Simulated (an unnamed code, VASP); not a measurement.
# What PBE and r²SCAN cost for SrTl2

The system is a crystal of composition SrTl2. A relaxation of cell and atoms at the r²SCAN level (6 atoms, 12×12×6 k mesh) needed 2.2 min in the unnamed code, on 1 thread of a virtual AMD Turin (Zen 5).

Starting cell: 6 atoms, space group P6_3/mmc, edges of 5.074, 5.074 and 8.217 Å, angles of 90°, 90° and 120°, 30.53 Å³ per atom. Relaxations of cell and atoms, run with the unnamed code. Settings: a 12×12×6 k mesh; no spin polarisation.
- PBE (plane waves to 420 eV with PAW; also fields on a grid): 3.5 min on 1 thread of an Intel Xeon Platinum 8259CL (Cascade Lake); relaxed volume 32.96 Å³/atom, no gap
- PBEsol (plane waves to 420 eV with PAW): 97 s on 1 thread of an AMD EPYC 7R32 (Zen 2); relaxed volume 30.47 Å³/atom, no gap
- r²SCAN (plane waves to 500 eV with PAW): 2.2 min on 1 thread of a virtual AMD Turin (Zen 5); relaxed volume 31.51 Å³/atom, no gap

No ratio to PBE is drawn for r²SCAN, since the runs differ in hardware and settings.

The starting cell is the same as at the start above. Relaxation of cell and atoms, run with VASP 6.6.1. Settings: plane waves to 600 eV with PAW (Sr_sv, Tl_d); a 12×12×6 k mesh; no spin polarisation. r²SCAN result: relaxed volume 31.55 Å³/atom, no gap.

The r²SCAN (unnamed code) run was launched with `dft run input.yaml --threads 1 --pin off --max-ram 3072MiB --backend cpu --events-out ev --progress --plain --runs-dir out`.

Times are wall-clock times, each measured once on a host shared with other jobs, which makes it rough. The unnamed code was a development build of December 2026, and later builds may differ in speed. The results hold for the settings shown, and need not be converged.
